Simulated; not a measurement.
# The cost of calculations on AgTlTe2

The system is a crystal of composition AgTlTe2. A run at the HSE06 level (8 atoms, 4×4×4 k mesh) needed 4.5 min, on one NVIDIA H100 GPU and 2 threads of an AMD EPYC 7R13 (Zen 3). Every run below took under five minutes.

Cell: 8 atoms, space group I-42d, edges of 8.049 Å, angles of 132°, 132° and 70.3°, 35.30 Å³ per atom. Single points with forces, stress and bands on a path, computed with an electronic-structure code. Settings: no spin polarisation.

| Method | Basis | k mesh | Gap (eV) | Pressure (GPa) | Largest force (eV/Å) | Wall time | Hardware | Notes |
| --- | --- | --- | --- | --- | --- | --- | --- | --- |
| PBE | PAW, 420 eV | 6×6×6 | 0.02 | 1.1 | 0.121 | 79 s | 2 threads, AMD EPYC 7R13 (Zen 3) |  |
| r²SCAN | PAW, 500 eV | 6×6×6 | 0.01 | 0.0 | 0.000 | 86 s | 2 threads, AMD EPYC 7R13 (Zen 3) | also fields on a grid |
| HSE06 | PAW, 420 eV | 4×4×4 | 0.04 | −0.2 | 0.204 | 4.5 min | 1 × NVIDIA H100 + 2 threads, AMD EPYC 7R13 (Zen 3) |  |

No ratio to PBE is drawn for r²SCAN or HSE06, since the runs differ in hardware or settings.

Starting cell: 8 atoms, space group I-42d, edges of 8.139 Å, angles of 132°, 132° and 70.2°, 36.45 Å³ per atom. Relaxation of cell and atoms, computed with an electronic-structure code. Settings: plane waves to 500 eV with PAW; a 6×6×6 k mesh; no spin polarisation. r²SCAN took 4.1 min on 2 threads of an AMD EPYC 7R13 (Zen 3). Result: relaxed volume 35.30 Å³/atom, gap 0.01 eV.

The r²SCAN (relaxation) run was launched with `dft run input.yaml --threads 2 --pin off --max-ram 29491MiB --backend cpu --events-out ev --progress --plain --runs-dir out`.

Times are wall-clock times, each measured once on a host shared with other jobs, which makes it rough. Other jobs may have used the GPU too. The program was a development build of December 2026, and later builds may differ in speed. Gaps are read on the k mesh, which can miss the band edges. The results hold for the settings shown, and need not be converged.
